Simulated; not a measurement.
# C4H3FO3: results and run times by method

C4H3FO3 (SMILES O=C1OC=CC(F)O1) has 11 atoms, and is taken here as neutral and with spin multiplicity 1. A run at the CCSD(T)/def2-SVP level (127 basis functions) needed 16 s, on 2 threads of an AMD EPYC 9R45 (Zen 5).

Neighbour distances: C–F 1.36 Å, C–O 1.18 to 1.40 Å, C–C 1.33 to 1.48 Å, C–H 1.09 to 1.10 Å. Single points, computed with an electronic-structure code. Each run used 2 threads of an AMD EPYC 9R45 (Zen 5).

| Method | Basis | Energy (hartree) | Correlation energy (hartree) | Wall time | Notes |
| --- | --- | --- | --- | --- | --- |
| MP2 | def2-TZVPP (290 functions) | −478.98001 | −1.54708 | 5.4 s | 8 frozen orbitals |
| CCSD(T) | def2-SVP (127 functions) | −478.15586 | −1.29570 | 16 s | 8 frozen orbitals |

No ratio is drawn from the two times, since the runs differ in settings.

Another geometry was used too. Neighbour distances: C–F 1.38 Å, C–O 1.18 to 1.40 Å, C–C 1.33 to 1.50 Å, C–H 1.07 to 1.10 Å. Single point, run with an electronic-structure code. Settings: def2-SVP (127 functions); no search from other starts. r²SCAN-D4 took 1.2 s on 2 threads of an AMD EPYC 9R45 (Zen 5). Result: energy −479.13031 hartree.

The CCSD(T)/def2-SVP run was launched with `dft run input.yaml --threads 2 --pin off --max-ram 4350MiB --events-out events.jsonl --progress --plain --runs-dir runs`.

Times are wall-clock times, each measured once on a shared host, where other jobs can slow it. The times of the program are those of a development build of December 2026. Unless noted, its times include a search for a lower state from other starts. The results hold for the settings shown, and need not be converged.
